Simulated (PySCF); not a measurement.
# C6H8N2: results and run times by method

C6H8N2 (SMILES NCc1ccncc1) has 16 atoms, and is taken here as neutral and with spin multiplicity 1. An NMR calculation at the PBE0/pcSseg-1 level (176 basis functions) finished in 30 s in PySCF, on 1 thread of an Arm Neoverse V1. Every run below took under five minutes.

Neighbour distances: C–N 1.32 to 1.46 Å, C–C 1.39 to 1.51 Å, N–H 1.02 Å, C–H 1.08 to 1.09 Å. NMR calculations with field gradients, computed with PySCF 2.14.0 (with in-house routines). Settings: density fitting. Hardware for each run: 1 thread of an Arm Neoverse V1.

| Method | Basis | Mean C shielding (ppm) | Mean H shielding (ppm) | HOMO–LUMO gap (eV) | Wall time | Notes |
| --- | --- | --- | --- | --- | --- | --- |
| KT3 | ANO-RCC-VDZP (152 functions) | 70.6 | 26.82 | 4.13 | 78 s | also a triplet excitation |
| PBE0 | pcSseg-1 (176 functions) | 56.6 | 26.54 | 6.21 | 30 s | also fields on a grid |

No cost ratio is given, since the runs differ in settings.

Times are wall-clock times, each measured once on a host shared with other jobs, which makes it rough. The results hold for the settings shown, and need not be converged.
